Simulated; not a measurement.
# The cost of calculations on C2H5BClGa

C2H5BClGa has 10 atoms, and is taken here as neutral and with spin multiplicity 1. A run at the r²SCAN-D4/def2-SVP level (117 basis functions) needed 2.8 s, on 2 threads of an Arm Neoverse V1. Every run below took under ten seconds.

Neighbour distances include: Ga–Cl 2.52 Å, C–Cl 1.76 Å, C–C 1.32 Å, B–C 1.60 Å. Single points, run with an electronic-structure code. Each one ran with 2 threads of an Arm Neoverse V1.
- r²SCAN-D4 (def2-SVP, 117 functions; no search from other starts): 2.8 s; energy −2488.51490 hartree
- HF (STO-3G, 47 functions): 1.2 s; energy −2457.41198 hartree

No cost ratio is given, since the runs differ in settings.

The r²SCAN-D4/def2-SVP run was launched with `dft run input.yaml --threads 2 --pin off --max-ram 4350MiB --events-out events.jsonl --progress --plain --runs-dir runs`.

Times are wall-clock times, each measured once on a host shared with other jobs, which makes it rough. The times of the program are those of a development build of December 2026. Unless noted, its times include a search for a lower state from other starts. Results belong to these settings; their convergence is not shown here.
